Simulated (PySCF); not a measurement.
# Si3NH9O2 at 2 levels of theory: results, times and hardware

Si3NH9O2 (SMILES O[SiH](O)N([SiH3])[SiH3]) has 15 atoms, and is taken here as neutral and with spin multiplicity 1. An NMR calculation at the PBE0/pcSseg-1 level (168 basis functions) finished in 16 s in PySCF, on 1 thread of an Arm Neoverse V2. Every run below took under a minute.

Neighbour distances: Si–O 1.62 to 1.63 Å, Si–N 1.73 to 1.74 Å, Si–H 1.46 to 1.47 Å, O–H 0.95 Å. NMR calculations, computed with PySCF 2.14.0 (with in-house routines). Settings: pcSseg-1 (168 functions); density fitting. Hardware for each run: 1 thread of an Arm Neoverse V2.

| Method | Mean H shielding (ppm) | HOMO–LUMO gap (eV) | Wall time |
| --- | --- | --- | --- |
| LDA | 26.71 | 5.32 | 18 s |
| PBE0 | 27.53 | 7.71 | 16 s |

With matching settings and hardware, PBE0 took about 0.89 times as long as LDA. A ratio under one can come from fewer iterations or a quieter host.

Times are wall-clock times, each measured once on a host shared with other jobs, which makes it rough. Results belong to these settings; their convergence is not shown here.
